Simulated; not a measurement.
# C4H9N at 8 levels of theory: results, times and hardware

C4H9N (SMILES CC(C)C=N) has 14 atoms, and is taken here as neutral and with spin multiplicity 1. A run at the CCSD(T)/def2-TZVPP level (281 basis functions) finished in 4.1 min, on 4 threads of an Arm Neoverse V1. Every run below took under five minutes.

Neighbour distances: C–N 1.26 Å, C–C 1.51 to 1.53 Å, N–H 1.02 Å, C–H 1.09 to 1.10 Å. Single points, run with an electronic-structure code. Each run used 4 threads of an Arm Neoverse V1.

| Method | Basis | Energy (hartree) | Correlation energy (hartree) | HOMO–LUMO gap (eV) | Dipole (D) | Wall time | Notes |
| --- | --- | --- | --- | --- | --- | --- | --- |
| PBE-D4 | def2-TZVPP (281 functions) | −212.37996 | – | 4.78 | 2.62 | 2.9 s | also forces |
| r²SCAN-D4 | def2-TZVPP (281 functions) | −212.53073 | – | 5.33 | 2.69 | 5.0 s | also forces |
| PBE0-D4 | def2-TZVPP (281 functions) | −212.40744 | – | 7.42 | – | 2.9 s |  |
| ωB97M-V | def2-TZVPP (281 functions) | −212.55014 | – | 11.91 | 2.68 | 13 s | also forces |
| ωB97X-V | def2-TZVPP (281 functions) | −212.59864 | – | 12.19 | – | 8.5 s |  |
| B2PLYP | def2-TZVPP (281 functions) | −212.46554 | – | – | – | 6.5 s | 5 frozen orbitals |
| MP2 | def2-QZVPP (555 functions) | −212.18715 | −0.95079 | – | – | 35 s | 5 frozen orbitals |
| CCSD(T) | def2-TZVPP (281 functions) | −212.20615 | −0.97972 | – | – | 4.1 min | 5 frozen orbitals |

At the same numerical settings on the same kind of machine, r²SCAN-D4/def2-TZVPP took about 1.8 times as long as PBE-D4/def2-TZVPP, and ωB97M-V/def2-TZVPP about 4.4 times. No ratio to PBE-D4/def2-TZVPP is drawn for the other higher levels, since the runs differ in settings.

The CCSD(T)/def2-TZVPP run was launched with `dft run in.yaml --threads 4 --pin off --events-out ev --progress --plain --max-ram 10444MiB`.

Each time is the wall time of a single run on a host shared with other jobs, which makes it rough. The times of the program are those of a development build of December 2026. Unless noted, its times include a search for a lower state from other starts. The results hold for the settings shown, and need not be converged.
